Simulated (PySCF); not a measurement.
# C2N2NdS2: results and run times by method

C2N2NdS2 has 7 atoms, and is taken here with a charge of +2 and with spin multiplicity 1. A run at the M06-L level (122 basis functions) needed 11 s in PySCF, on 2 threads of an AMD EPYC 9R45 (Zen 5), building on an earlier run.

Neighbour distances: Nd–N 2.00 Å, Nd–C 3.25 Å, C–S 1.53 Å, C–N 1.25 Å. Single points with forces, run with PySCF 2.14.0. Settings: Nd lcecp-2-SVP with ECP48, N def2-SVP, C def2-SVP, S def2-SVP (122 functions); density fitting; 2 f electrons in the core, outside the multiplicity; started from an earlier run. Each one ran with 2 threads of an AMD EPYC 9R45 (Zen 5).

| Method | Energy (hartree) | HOMO–LUMO gap (eV) | Wall time |
| --- | --- | --- | --- |
| BP86 | −1021.24975 | 2.18 | 8.2 s |
| M06-L | −1021.07817 | 2.56 | 11 s |

No cost ratio is given, because of a start from an earlier run.

The M06-L run was launched with `OMP_NUM_THREADS=2 python run.py`.

Times are wall-clock times, each measured once on a host shared with other jobs, which makes it rough. Results belong to these settings; their convergence is not shown here.
